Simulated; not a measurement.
# The cost of calculations on GaAlSiH2O

GaAlSiH2O has 6 atoms, and is taken here as neutral and with spin multiplicity 1. A run at the CCSD(T)/def2-TZVP level (165 basis functions) needed 47 s, on 2 threads of an Arm Neoverse V1. Every run below took under a minute.

Neighbour distances include: Ga–Si 2.86 Å, Ga–O 1.98 Å, Al–Si 2.73 Å, Si–O 1.87 Å. Single points, computed with an electronic-structure code. Hardware for each run: 2 threads of an Arm Neoverse V1.

| Method | Basis | Energy (hartree) | Correlation energy (hartree) | HOMO–LUMO gap (eV) | Dipole (D) | Wall time | Notes |
| --- | --- | --- | --- | --- | --- | --- | --- |
| PBE0 | def2-TZVPD (198 functions) | −2532.73062 | – | 4.05 | 2.44 | 12 s | also forces |
| CCSD(T) | def2-TZVP (165 functions) | −2530.89103 | −0.67104 | – | – | 47 s | 20 frozen orbitals |

No ratio is drawn from the two times, since the runs differ in settings.

The CCSD(T)/def2-TZVP run was launched with `dft run input.yaml --threads 2 --pin off --max-ram 4350MiB --events-out events.jsonl --progress --plain --runs-dir runs`.

Each time is the wall time of a single run on a shared host, where other jobs can slow it. The program was a development build of December 2026, and later builds may differ in speed. Unless noted, its times include a search for a lower state from other starts. The results hold for the settings shown, and need not be converged.
